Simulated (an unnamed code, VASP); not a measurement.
# How long does HSE06 take for Ru2B?

The system is a crystal of composition Ru2B. A run at the HSE06 level (6 atoms, 4×4×2 k mesh) finished in 48 min in VASP, with 1 MPI rank on an Intel Xeon.

Cell: 6 atoms, space group P6_3/mmc, edges of 2.833, 2.833 and 9.894 Å, angles of 90°, 90° and 120°, 11.46 Å³ per atom. Single points with forces and stress, computed with the unnamed code. Settings: a 12×12×4 k mesh; no spin polarisation. Each one ran with 1 thread of an Intel Xeon at 2.7 GHz.

| Method | Basis | Gap (eV) | Pressure (GPa) | Largest force (eV/Å) | Notes |
| --- | --- | --- | --- | --- | --- |
| PBE | PAW, 420 eV | none | 0.0 | 0.001 | also bands on a path, DOS, Bader charges and populations |
| r²SCAN | PAW, 500 eV | none | −4.8 | 0.022 |  |

Another cell: 6 atoms, space group P6_3/mmc, edges of 3.691, 3.691 and 4.497 Å, angles of 90°, 90° and 60°, 8.84 Å³ per atom. Single point with forces and stress, run with VASP 6.6.1. Settings: plane waves to 420 eV with PAW (B, Ru_pv); a 4×4×2 k mesh; no spin polarisation. HSE06 took 48 min with 1 MPI rank on an Intel Xeon. Result: no gap, pressure 130.3 GPa, largest force 0.008 eV/Å.

The time of HSE06 includes a first step with PBE, which took 16 s.

Each step of the HSE06 run was launched with `mpirun -np 1 vasp_std > vasp.out`.

Times are wall-clock times, each measured once on a shared host, where other jobs can slow it. The 4×4×2 mesh is coarse, and a denser one would cost more. Results belong to these settings; their convergence is not shown here.
